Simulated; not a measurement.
# Timings for C5H3NS2: r²SCAN, CCSD(T) and more

C5H3NS2 (SMILES c1cc2sncc2s1) has 11 atoms, and is taken here as neutral and with spin multiplicity 1. A run at the CCSD(T)/def2-SVP level (135 basis functions) took 7.2 s, on 4 threads of an AMD EPYC 9R45 (Zen 5). Every run below took under ten seconds.

Neighbour distances include: N–S 1.68 Å, C–S 1.73 to 1.74 Å, C–N 1.32 Å, C–C 1.37 to 1.42 Å. Single points, run with an electronic-structure code. Each one ran with 4 threads of an AMD EPYC 9R45 (Zen 5).
- MP2 (def2-TZVPP, 312 functions; 16 frozen orbitals): 4.5 s; energy −1042.00061 hartree, correlation energy −1.32995 hartree
- CCSD(T) (def2-SVP, 135 functions; 16 frozen orbitals): 7.2 s; energy −1041.26748 hartree, correlation energy −1.15922 hartree

No ratio is drawn from the two times, since the runs differ in settings.

Another geometry was used too. Neighbour distances include: N–S 1.64 Å, C–S 1.72 to 1.73 Å, C–N 1.30 Å, C–C 1.36 to 1.41 Å. Single point, computed with an electronic-structure code. Settings: def2-SVP (135 functions); no search from other starts. r²SCAN-D4 took 0.80 s on 4 threads of an AMD EPYC 9R45 (Zen 5). Result: energy −1042.83238 hartree.

The CCSD(T)/def2-SVP run was launched with `dft run input.yaml --threads 4 --pin off --max-ram 7830MiB --events-out events.jsonl --progress --plain --runs-dir runs`.

Times are wall-clock times, each measured once on a host shared with other jobs, which makes it rough. The times of the program are those of a development build of December 2026. Unless noted, its times include a search for a lower state from other starts. The results hold for the settings shown, and need not be converged.
